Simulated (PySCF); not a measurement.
# CH7NP2Si: results and run times by method

CH7NP2Si (SMILES C=N[SiH](P)P) has 12 atoms, and is taken here as neutral and with spin multiplicity 1. A TDDFT calculation at the B3LYP/aug-pcSseg-1 level (214 basis functions) needed 24 s in PySCF, on 1 thread of an Arm Neoverse V2. Every run below took under a minute.

Neighbour distances include: Si–P 2.26 Å, Si–N 1.73 Å, C–N 1.25 Å, P–H 1.38 Å. TDDFT calculations with polarisability, computed with PySCF 2.14.0 (with in-house routines). Settings: density fitting. Each one ran with 1 thread of an Arm Neoverse V2.

| Method | Basis | Lowest singlet excitation (eV) | HOMO–LUMO gap (eV) | Wall time | Notes |
| --- | --- | --- | --- | --- | --- |
| B3LYP | aug-pcSseg-1 (214 functions) | 3.92 | 5.38 | 24 s | 1 singlet and 5 triplets |
| PBE0 | def2-SVPD (168 functions) | 3.96 | 5.86 | 16 s | 6 singlets and 2 triplets |

No cost ratio is given, since the runs differ in settings.

Times are wall-clock times, each measured once on a host shared with other jobs, which makes it rough. The results hold for the settings shown, and need not be converged.
